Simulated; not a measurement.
# The cost of calculations on ZnBOF

ZnBOF (SMILES O=[B][Zn][F]) has 4 atoms, and is taken here as neutral and with spin multiplicity 3, which need not be its ground state. A run at the PBE0/def2-TZVPD level (168 basis functions) finished in 54 s, on 1 thread of an Intel Xeon 6975P-C (Granite Rapids).

Neighbour distances: Zn–F 1.74 Å, Zn–B 1.99 Å, B–O 1.20 Å. Single point, computed with an electronic-structure code. Settings: def2-TZVPD (168 functions); unrestricted. PBE0 took 54 s on 1 thread of an Intel Xeon 6975P-C (Granite Rapids). Result: energy −1978.79535 hartree.

Another geometry was used too. Neighbour distances: Zn–F 1.69 Å, Zn–B 1.97 Å, B–O 1.18 Å. Single point, run with an electronic-structure code. Settings: def2-SVP (73 functions); unrestricted; no search from other starts. r²SCAN-D4 took 9.3 s on 1 thread of an Intel Xeon 6975P-C (Granite Rapids). Result: energy −1978.63170 hartree.

The PBE0/def2-TZVPD run was launched with `dft run input.yaml --threads 1 --pin off --max-ram 2610MiB --events-out events.jsonl --progress --plain --runs-dir runs`.

Times are wall-clock times, each measured once on a host shared with other jobs, which makes it rough. The times of the program are those of a development build of December 2026. Unless noted, its times include a search for a lower state from other starts. Results belong to these settings; their convergence is not shown here.
